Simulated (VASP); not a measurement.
# RhTe: results and run times by method

The system is a crystal of composition RhTe. A run at the r²SCAN level (2 atoms, 15×15×15 k mesh) needed 3.9 min in VASP, with 1 MPI rank on an AMD EPYC (Zen 5). Every run below took under five minutes.

Cell: 2 atoms, space group F-43m, edges of 4.151 Å, angles of 60°, 25.29 Å³ per atom. Single points, run with VASP 6.6.1. Settings: no spin polarisation.
- LDA (plane waves to 500 eV with PAW (Rh_pv, Te); 10×10×10 mesh): 20 s with 1 MPI rank on an Intel Xeon; no gap, pressure −4.2 GPa
- RPBE (plane waves to 500 eV with PAW (Rh_pv, Te); 10×10×10 mesh): 28 s with 1 MPI rank on an Intel Xeon (Emerald Rapids); no gap, pressure 4.1 GPa
- r²SCAN (plane waves to 550 eV with PAW (Rh_pv, Te); 15×15×15 mesh): 3.9 min with 1 MPI rank on an AMD EPYC (Zen 5); no gap, pressure −0.1 GPa

No ratio to LDA is drawn for r²SCAN, since the runs differ in hardware and settings. The time of r²SCAN includes a first step with PBE, which took 58 s.

Each step of the r²SCAN run was launched with `mpirun -np 1 vasp_std > vasp.out`.

Each time is the wall time of a single run on a shared host, where other jobs can slow it. Results belong to these settings; their convergence is not shown here.
